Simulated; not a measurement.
# What r²SCAN and HSE06 cost for Li64GeO31

The system is a supercell of composition Li64GeO31. A run at the HSE06 level (96 atoms, 1×1×1 shifted k mesh) took 16 s, on one NVIDIA GB200 GPU and 8 threads of an Arm Neoverse V2.

Cell: 96 atoms, edges of 9.160 Å, angles of 90°, 8.01 Å³ per atom. Single points with forces, populations and analysis of states, run with an electronic-structure code. Settings: a 1×1×1 shifted k mesh; no spin polarisation; symmetry off. Each run used one NVIDIA GB200 GPU and 8 threads of an Arm Neoverse V2.
- r²SCAN (plane waves to 500 eV with PAW): 3.6 s; no gap, largest force 0.033 eV/Å
- HSE06 (plane waves to 420 eV with PAW): 16 s; gap 0.68 eV, largest force 0.200 eV/Å

No ratio is drawn from the two times, since the runs differ in settings.

The HSE06 run was launched with `dft run in.yaml --threads 8 --pin off --max-ram 118750MiB --runs-dir r --events-out ev --progress --plain --backend cuda --devices 0, --max-vram 170GiB`.

Each time is the wall time of a single run on a shared host, where other jobs can slow it. Other jobs may have used the GPU too. The program was a development build of December 2026, and later builds may differ in speed. Gaps lie between the cell's highest filled and lowest empty level on the k mesh. The 1×1×1 mesh is coarse, and a denser one would cost more. The results hold for the settings shown, and need not be converged.
